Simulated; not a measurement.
# How long does CCSD(T) take for C7H9O?

C7H9O (SMILES CCc1cc[o+]cc1) has 17 atoms, and is taken here with a charge of +1 and with spin multiplicity 1. A run at the CCSD(T)/def2-SVP level (157 basis functions) took 49 s, on 4 threads of an Arm Neoverse V1. Every run below took under a minute.

Neighbour distances: C–O 1.33 Å, C–C 1.37 to 1.55 Å, C–H 1.09 to 1.10 Å. Single points, run with an electronic-structure code. Each one ran with 4 threads of an Arm Neoverse V1.

| Method | Basis | Energy (hartree) | Correlation energy (hartree) | Wall time | Notes |
| --- | --- | --- | --- | --- | --- |
| MP2 | def2-TZVPP (374 functions) | −346.39946 | −1.33770 | 11 s | 8 frozen orbitals |
| CCSD(T) | def2-SVP (157 functions) | −345.87889 | −1.20394 | 49 s | 8 frozen orbitals |

No cost ratio is given, since the runs differ in settings.

Another geometry was used too. Neighbour distances: C–O 1.31 Å, C–C 1.37 to 1.54 Å, C–H 1.08 to 1.09 Å. Single point, run with an electronic-structure code. Settings: def2-SVP (157 functions); no search from other starts. r²SCAN-D4 took 1.9 s on 4 threads of an Arm Neoverse V1. Result: energy −346.65713 hartree.

The CCSD(T)/def2-SVP run was launched with `dft run input.yaml --threads 4 --pin off --max-ram 7830MiB --events-out events.jsonl --progress --plain --runs-dir runs`.

Times are wall-clock times, each measured once on a shared host, where other jobs can slow it. The times of the program are those of a development build of December 2026. Unless noted, its times include a search for a lower state from other starts. Results belong to these settings; their convergence is not shown here.
